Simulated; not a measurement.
# The cost of calculations on MgH3SeO

MgH3SeO has 6 atoms, and is taken here with a charge of +1 and with spin multiplicity 1. A run at the CCSD(T)/def2-TZVPP level (153 basis functions) finished in 60 s, on 2 threads of an Arm Neoverse V1. Every run below took under five minutes.

Neighbour distances: Mg–Se 2.62 Å, Mg–O 1.71 Å, Se–H 1.47 Å, O–H 0.95 Å. Single points, run with an electronic-structure code. Settings: def2-TZVPP (153 functions). Each one ran with 2 threads of an Arm Neoverse V1.

| Method | Energy (hartree) | Correlation energy (hartree) | HOMO–LUMO gap (eV) | Wall time | Notes |
| --- | --- | --- | --- | --- | --- |
| PBE-D4 | −2677.92519 | – | – | 1.9 s |  |
| r²SCAN-D4 | −2678.41849 | – | – | 4.3 s |  |
| B3LYP-D4 | −2678.55604 | – | – | 2.7 s |  |
| PBE0-D4 | −2678.02133 | – | 5.61 | 2.6 s |  |
| ωB97M-V | −2678.31620 | – | – | 10 s |  |
| CCSD(T) | −2676.67456 | −0.75469 | – | 60 s | 11 frozen orbitals |

With matching settings and hardware, r²SCAN-D4 took about 2.3 times as long as PBE-D4, ωB97M-V about 5.4 times and CCSD(T) about 32 times.

The CCSD(T) run was launched with `dft run in.yaml --threads 2 --pin off --events-out ev --progress --plain --max-ram 4352MiB`.

Times are wall-clock times, each measured once on a host shared with other jobs, which makes it rough. The times of the program are those of a development build of December 2026. Unless noted, its times include a search for a lower state from other starts. Results belong to these settings; their convergence is not shown here.
